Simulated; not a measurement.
# How long does r²SCAN take for Zr5RuSb3?

The system is a crystal of composition Zr5RuSb3. A run at the r²SCAN level (18 atoms, 5×5×6 k mesh) needed 4.1 min, on 1 thread of an Arm Neoverse V1. Every run below took under five minutes.

Cell: 18 atoms, space group P6_3/mcm, edges of 8.732, 8.732 and 5.900 Å, angles of 90°, 90° and 120°, 21.64 Å³ per atom. Single points with forces, stress, populations and field gradients, run with an electronic-structure code. Settings: no spin polarisation. Each one ran with 1 thread of an Arm Neoverse V1.

| Method | Basis | k mesh | Gap (eV) | Pressure (GPa) | Largest force (eV/Å) | Wall time | Notes |
| --- | --- | --- | --- | --- | --- | --- | --- |
| PBE | PAW, 420 eV | 4×4×5 | none | −1.1 | 0.035 | 83 s | also fields on a grid |
| r²SCAN | PAW, 500 eV | 5×5×6 | none | −2.0 | 0.202 | 4.1 min |  |

No ratio is drawn from the two times, since the runs differ in settings.

The r²SCAN run was launched with `dft run input.yaml --threads 1 --pin off --max-ram 2560MiB --backend cpu --events-out ev --progress --plain --runs-dir out`.

Each time is the wall time of a single run on a shared host, where other jobs can slow it. The program was a development build of December 2026, and later builds may differ in speed. Results belong to these settings; their convergence is not shown here.
